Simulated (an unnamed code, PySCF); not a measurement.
# CH2O: results and run times by method

CH2O (SMILES [CH-]=[OH+]) has 4 atoms, and is taken here as neutral and with spin multiplicity 1. A run at the CCSD(T)/jun-cc-pV(T+d)Z level (106 basis functions) took 29 s in PySCF, on 1 thread of an Arm Neoverse N1.

Neighbour distances: C–O 1.30 Å, O–H 0.98 Å, C–H 1.13 Å. Single points, run with PySCF 2.14.0 (with in-house routines).

| Method | Basis | Energy (hartree) | Correlation energy (hartree) | HOMO–LUMO gap (eV) | Dipole (D) | Wall time | Hardware | Notes |
| --- | --- | --- | --- | --- | --- | --- | --- | --- |
| PBE-D3(BJ) | ma-def2-TZVP (82 functions) | −114.32716 | – | 2.19 | 3.50 | 1.3 s | 1 thread, Arm Neoverse V1 | density fitting |
| r²SCAN-D3(BJ) | ma-def2-TZVP (82 functions) | −114.39166 | – | 2.79 | 3.52 | 2.3 s | 1 thread, Arm Neoverse V1 | density fitting |
| HF | jun-cc-pV(T+d)Z (106 functions) | −113.82894 | – | 11.37 | 3.41 | 0.34 s | 1 thread, Arm Neoverse N1 | density fitting |
| B3LYP-D3(BJ) | ma-def2-TZVP (82 functions) | −114.46397 | – | 4.39 | 3.51 | 0.59 s | 1 thread, Arm Neoverse V1 | density fitting |
| HSE06 | ma-def2-TZVP (82 functions) | −114.33638 | – | 4.08 | 3.53 | 1.4 s | 1 thread, Arm Neoverse V1 | density fitting |
| PBE0-D3(BJ) | jun-cc-pV(T+d)Z (106 functions) | −114.32494 | – | 4.86 | 3.40 | 0.74 s | 1 thread, Arm Neoverse V1 | density fitting |
| MP2 | jun-cc-pV(T+d)Z (106 functions) | −114.21484 | −0.38585 | – | – | 2.0 s | 1 thread, Arm Neoverse N1 | 2 frozen orbitals |
| CCSD(T) | jun-cc-pV(T+d)Z (106 functions) | −114.24844 | −0.41946 | – | – | 29 s | 1 thread, Arm Neoverse N1 | 2 frozen orbitals |

No ratio to PBE-D3(BJ)/ma-def2-TZVP is drawn for the higher levels, because of different hardware or settings or a very short run. MP2/jun-cc-pV(T+d)Z gives 92 % of the correlation energy of CCSD(T)/jun-cc-pV(T+d)Z.

Another geometry was used too. Neighbour distances: C–O 1.30 Å, O–H 0.97 Å, C–H 1.12 Å. Single points, run with the unnamed code. Settings: def2-TZVPP (90 functions). Each run used 2 threads of an Arm Neoverse V1.

| Method | Energy (hartree) | Correlation energy (hartree) | HOMO–LUMO gap (eV) | Notes |
| --- | --- | --- | --- | --- |
| PBE-D4 | −114.32804 | – | – |  |
| r²SCAN-D4 | −114.39311 | – | – |  |
| PBE0-D4 | −114.32795 | – | 4.90 |  |
| CCSD(T) | −114.24755 | −0.41493 | – | 2 frozen orbitals |

No ratio to PBE-D4 is drawn for r²SCAN-D4, PBE0-D4 or CCSD(T), because of a very short run.

The CCSD(T)/def2-TZVPP run was launched with `dft run in.yaml --threads 2 --pin off --events-out ev --progress --plain --max-ram 4352MiB`.

Each time is the wall time of a single run on a host shared with other jobs, which makes it rough. The unnamed code was a development build of December 2026. Results belong to these settings; their convergence is not shown here.
